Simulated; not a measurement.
# How long does HSE06 take for Zr32PO62?

The system is a supercell of composition Zr32PO62 with a charge of −1 per cell. A run at the HSE06 level (95 atoms, 1×1×1 shifted k mesh) needed 33 s, on one NVIDIA GB200 GPU and 8 threads of an Arm Neoverse V2. Every run below took under a minute.

Cell: 95 atoms, edges of 10.256, 10.423 and 10.590 Å, angles of 90°, 99.6° and 90°, 11.75 Å³ per atom. Single point with forces, populations and analysis of states, run with an electronic-structure code. Settings: plane waves to 420 eV with PAW; a 1×1×1 shifted k mesh; no spin polarisation; symmetry off. HSE06 took 33 s on one NVIDIA GB200 GPU and 8 threads of an Arm Neoverse V2. Result: gap 1.87 eV, largest force 0.270 eV/Å.

Starting cell: 95 atoms, edges of 10.256, 10.423 and 10.590 Å, angles of 90°, 99.6° and 90°, 11.75 Å³ per atom. Its atoms' positions may differ from those above. Relaxation of the atoms, run with an electronic-structure code. Further output: populations. Settings: plane waves to 420 eV with PAW; a 1×1×1 shifted k mesh; no spin polarisation; symmetry off. PBEsol took 10 s on one NVIDIA GB200 GPU and 8 threads of an Arm Neoverse V2. Result: gap 1.01 eV.

The HSE06 run was launched with `dft run in.yaml --threads 8 --pin off --max-ram 118750MiB --runs-dir r --events-out ev --progress --plain --backend cuda --devices 0, --max-vram 170GiB`.

Each time is the wall time of a single run on a host shared with other jobs, which makes it rough. Other jobs may have used the GPU too. The times of the program are those of a development build of December 2026. Gaps lie between the cell's highest filled and lowest empty level on the k mesh. Results belong to these settings; their convergence is not shown here.
